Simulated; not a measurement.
How long does HSE06 take for NaCu32Cl32?

The system is a supercell of composition NaCu32Cl32 with a charge of +1 per cell. A run at the HSE06 level (65 atoms, 1×1×1 shifted k mesh) needed 45 s, on one NVIDIA GB300 GPU and 8 threads of an Arm Neoverse V2.

Cell: 65 atoms, edges of 10.579 Å, angles of 90°, 18.22 Å³ per atom. Single point with forces, populations and analysis of states, computed with an electronic-structure code. Settings: plane waves to 420 eV with PAW; a 1×1×1 shifted k mesh; no spin polarisation; symmetry off. HSE06 took 45 s on one NVIDIA GB300 GPU and 8 threads of an Arm Neoverse V2. Result: gap 2.96 eV, largest force 0.403 eV/Å.

Starting cell: 65 atoms, edges of 10.579 Å, angles of 90°, 18.22 Å³ per atom. Its atoms' positions may differ from those above. Relaxation of the atoms, run with an electronic-structure code. Further output: populations. Settings: plane waves to 420 eV with PAW; a 1×1×1 shifted k mesh; no spin polarisation; symmetry off. PBEsol took 59 s on one NVIDIA GB300 GPU and 8 threads of an Arm Neoverse V2. Result: gap 1.39 eV.

The HSE06 run was launched with:
    dft run in.yaml --threads 8 --pin off --max-ram 118750MiB --runs-dir r --events-out ev --progress --plain --backend cuda --devices 0,

Each time is the wall time of a single run on a shared host, where other jobs can slow it. Other jobs may have used the GPU too. The program was a development build of December 2026, and later builds may differ in speed. Gaps lie between the cell's highest filled and lowest empty level on the k mesh. The results hold for the settings shown, and need not be converged.
